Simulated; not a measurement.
# How long does CCSD(T) take for TcNCl4?

TcNCl4 has 6 atoms, and is taken here with a charge of −2 and with spin multiplicity 1. A run at the CCSD(T)/def2-SVPD level (162 basis functions) finished in 71 s, on 4 threads of an Arm Neoverse V1, building on an earlier run. Every run below took under five minutes.

Neighbour distances: Tc–Cl 2.45 Å, Tc–N 1.58 Å. Single points, run with an electronic-structure code. Settings: no search from other starts; core potential; started from an earlier run. Each one ran with 4 threads of an Arm Neoverse V1.

| Method | Basis | Energy (hartree) | Correlation energy (hartree) | HOMO–LUMO gap (eV) | Wall time | Notes |
| --- | --- | --- | --- | --- | --- | --- |
| BLYP-D4 | def2-TZVPD (261 functions) | −1976.70800 | – | 1.71 | 4.8 s |  |
| PBE-D4 | def2-TZVPD (261 functions) | −1975.95419 | – | 1.67 | 4.3 s |  |
| r²SCAN-D4 | def2-TZVPD (261 functions) | −1976.61192 | – | 2.17 | 9.5 s |  |
| HF | def2-TZVPD (261 functions) | −1972.76465 | – | 9.39 | 8.5 s |  |
| B3LYP-D4 | def2-TZVPD (261 functions) | −1976.81774 | – | 3.53 | 13 s | also forces |
| HSE06-D4 | def2-TZVPD (261 functions) | −1975.99843 | – | 3.25 | 11 s |  |
| ωB97M-V | def2-TZVPD (261 functions) | −1976.51366 | – | 6.94 | 23 s |  |
| MP2 | def2-TZVPD (261 functions) | −1974.31742 | −1.55276 | – | 12 s | 21 frozen orbitals |
| RPA@PBE | def2-TZVPD (261 functions) | −1974.92088 | −2.25451 | – | 13 s | 21 frozen orbitals |
| CCSD(T) | def2-SVPD (162 functions) | −1973.37535 | −1.29254 | – | 71 s | 21 frozen orbitals |

No ratio to PBE-D4/def2-TZVPD is drawn for the higher levels, because of different settings or a start from an earlier run. The highest filled level lies above zero in at least one run, where the extra charge is then held only by the finite basis.

The CCSD(T)/def2-SVPD run was launched with `dft run in.yaml --threads 4 --pin off --events-out ev --progress --plain --max-ram 8704MiB`.

Times are wall-clock times, each measured once on a host shared with other jobs, which makes it rough. The times of the program are those of a development build of December 2026. Results belong to these settings; their convergence is not shown here.
